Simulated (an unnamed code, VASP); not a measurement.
# What r²SCAN cost for K3BrCl2

The system is a crystal of composition K3BrCl2. A relaxation of cell and atoms at the r²SCAN+rVV10 level (6 atoms, 6×6×2 k mesh) needed 25 min in VASP, with 1 MPI rank on an Intel Xeon.

Starting cell: 6 atoms, space group P4/mmm, edges of 3.804, 3.804 and 11.421 Å, angles of 90°, 27.55 Å³ per atom. Relaxation of cell and atoms, computed with VASP 6.6.1. Settings: plane waves to 550 eV with PAW (Br, Cl, K_sv); a 6×6×2 k mesh; no spin polarisation. r²SCAN+rVV10 took 25 min with 1 MPI rank on an Intel Xeon. Result: relaxed volume 27.46 Å³/atom, gap 5.00 eV.

The time of r²SCAN+rVV10 includes a first relaxation with PBE, which took 8.5 min.

Starting cell: 6 atoms, space group P1, edges of 3.865, 3.736 and 11.203 Å, angles of 90.9°, 90.4° and 89.7°, 26.95 Å³ per atom. Relaxation of cell and atoms, computed with the unnamed code. Settings: plane waves to 420 eV with PAW; a 4×4×2 k mesh; no spin polarisation; PBEsol. Result: relaxed volume 27.60 Å³/atom, gap 4.15 eV.

Each step of the r²SCAN+rVV10 run was launched with `mpirun -np 1 vasp_std > vasp.out`.

Each time is the wall time of a single run on a host shared with other jobs, which makes it rough. The unnamed code was a development build of December 2026. Gaps are read on the k mesh, which can miss the band edges. The results hold for the settings shown, and need not be converged.
